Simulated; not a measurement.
# How long does CCSD(T) take for CuF2?

CuF2 has 3 atoms, and is taken here as neutral and with spin multiplicity 4, which need not be its ground state. A run at the CCSD(T)/def2-TZVPP level (126 basis functions) finished in 14 s, on 4 threads of an Arm Neoverse V2, building on an earlier run. Every run below took under a minute.

Neighbour distances: Cu–F 1.83 Å. Single points, computed with an electronic-structure code. Settings: unrestricted; no search from other starts. Each run used 4 threads of an Arm Neoverse V2.

| Method | Basis | Energy (hartree) | Correlation energy (hartree) | Wall time | Notes |
| --- | --- | --- | --- | --- | --- |
| LDA | def2-TZVP (107 functions) | −1836.09627 | – | 1.0 s | started from an earlier run |
| PBE-D4 | def2-TZVP (107 functions) | −1839.71175 | – | 1.9 s | started from an earlier run |
| B97M-V | def2-TZVP (107 functions) | −1839.71517 | – | 13 s | started from an earlier run |
| r²SCAN-D4 | def2-TZVP (107 functions) | −1840.04561 | – | 10 s | started from an earlier run |
| HF | 6-31G (45 functions) | −1837.42396 | – | 0.35 s |  |
| LC-ωPBE | def2-TZVP (107 functions) | −1839.77622 | – | 4.0 s | started from an earlier run |
| r²SCANh-D4 | def2-TZVP (107 functions) | −1840.00033 | – | 24 s | started from an earlier run |
| ωB97M-V | def2-TZVP (107 functions) | −1839.95781 | – | 29 s | started from an earlier run |
| MP2 | def2-TZVP (107 functions) | −1838.57029 | −0.77611 | 1.9 s | 11 frozen orbitals; started from an earlier run |
| RPA@PBE | def2-TZVP (107 functions) | −1838.94617 | −1.37991 | 1.9 s | 11 frozen orbitals; started from an earlier run |
| CCSD(T) | def2-TZVPP (126 functions) | −1838.66398 | −0.86092 | 14 s | 11 frozen orbitals; started from an earlier run |

No ratio to PBE-D4/def2-TZVP is drawn for the higher levels, because of different settings or a start from an earlier run.

The CCSD(T)/def2-TZVPP run was launched with `dft run in.yaml --threads 4 --pin off --events-out ev --progress --plain --max-ram 3916MiB`.

Each time is the wall time of a single run on a shared host, where other jobs can slow it. The times of the program are those of a development build of December 2026. Results belong to these settings; their convergence is not shown here.
